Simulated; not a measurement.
# CsScO2: results and run times by method

The system is a crystal of composition CsScO2. A run at the HSE06 level (8 atoms, 4×4×4 k mesh) took 2.4 min, on 4 threads of an Arm Neoverse V1.

Cell: 8 atoms, space group Fd-3m, edges of 6.374 Å, angles of 60°, 22.89 Å³ per atom. Single points with forces and stress, computed with an electronic-structure code. Settings: no spin polarisation.

| Method | Basis | k mesh | Gap (eV) | Pressure (GPa) | Wall time | Hardware | Notes |
| --- | --- | --- | --- | --- | --- | --- | --- |
| PBE | PAW, 420 eV | 6×6×6 | 3.08 | 1.5 | 5.2 s | 4 threads, Arm Neoverse V1 | also bands on a path |
| r²SCAN | PAW, 500 eV | 4×4×4 | 3.73 | 0.0 | 6.9 s | 2 threads, Arm Neoverse V1 |  |
| HSE06 | PAW, 420 eV | 4×4×4 | 4.39 | 0.1 | 2.4 min | 4 threads, Arm Neoverse V1 | also bands on a path |
| PBE0 | PAW, 420 eV | 4×4×4 | 5.12 | 0.0 | 2.5 min | 4 threads, Arm Neoverse V1 | also bands on a path |

No ratio to PBE is drawn for r²SCAN, HSE06 or PBE0, since the runs differ in hardware or settings.

Starting cell: 8 atoms, space group Fd-3m, edges of 6.420 Å, angles of 60°, 23.39 Å³ per atom. Relaxation of cell and atoms, run with an electronic-structure code. Further output: fields on a grid. Settings: plane waves to 500 eV with PAW; a 4×4×4 k mesh; no spin polarisation. r²SCAN took 13 s on 4 threads of an Arm Neoverse V1. Result: relaxed volume 22.89 Å³/atom, gap 3.73 eV.

The HSE06 run was launched with `dft run input.yaml --threads 4 --pin off --max-ram 5529MiB --backend cpu --events-out ev --progress --plain --runs-dir out`.

Each time is the wall time of a single run on a shared host, where other jobs can slow it. The times of the program are those of a development build of December 2026. Gaps are read on the k mesh, which can miss the band edges. The results hold for the settings shown, and need not be converged.
